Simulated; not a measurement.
What PBE and CCSD(T) cost for TiAl3

TiAl3 has 4 atoms, and is taken here as neutral and with spin multiplicity 2. A run at the CCSD(T)/def2-TZVPP level (190 basis functions) finished in 7.8 min, on 4 threads of an Intel Xeon Platinum 8259CL (Cascade Lake), building on an earlier run.

Neighbour distances: Ti–Al 2.65 to 2.71 Å, Al–Al 2.57 to 2.84 Å. Single points, run with an electronic-structure code. Settings: unrestricted; no search from other starts. Hardware for each run: 4 threads of an Intel Xeon Platinum 8259CL (Cascade Lake).

Method     Basis                       Energy (hartree)  Correlation energy (hartree)  Wall time  Notes
BLYP-D4    def2-TZVP (156 functions)   −1576.72669       –                             6.5 s      started from an earlier run
PBE-D4     def2-TZVP (156 functions)   −1576.06771       –                             6.5 s      started from an earlier run
B97M-V     def2-TZVP (156 functions)   −1576.27724       –                             29 s       started from an earlier run
r²SCAN-D4  def2-TZVP (156 functions)   −1576.55938       –                             16 s       started from an earlier run
HF         6-31G (66 functions)        −1573.93740       –                             1.8 s
B3LYP-D4   def2-TZVP (156 functions)   −1576.73751       –                             13 s       started from an earlier run
BHLYP-D4   def2-TZVP (156 functions)   −1576.62366       –                             12 s       started from an earlier run
PBE0-D4    def2-TZVP (156 functions)   −1576.12932       –                             11 s       started from an earlier run
PBE-QIDH   def2-mTZVPP (99 functions)  −1575.64580       –                             9.5 s      20 frozen orbitals
MP2        def2-TZVP (156 functions)   −1574.54925       −0.45072                      8.5 s      20 frozen orbitals; started from an earlier run
RPA@PBE    def2-TZVP (156 functions)   −1574.89433       −0.97903                      5.0 s      20 frozen orbitals; started from an earlier run
CCSD(T)    def2-TZVPP (190 functions)  −1574.70751       −0.60581                      7.8 min    20 frozen orbitals; started from an earlier run

No ratio to PBE-D4/def2-TZVP is drawn for the higher levels, because of different settings or a start from an earlier run. ⟨S²⟩ of the unrestricted determinant reaches 3.02, against 0.75 for a pure spin state. The T1 diagnostic reaches 0.088, so coupled cluster is less dependable here than usual.

The CCSD(T)/def2-TZVPP run was launched with:
    dft run in.yaml --threads 4 --pin off --events-out ev --progress --plain --max-ram 3916MiB

Times are wall-clock times, each measured once on a host shared with other jobs, which makes it rough. The times of the program are those of a development build of December 2026. The results hold for the settings shown, and need not be converged.
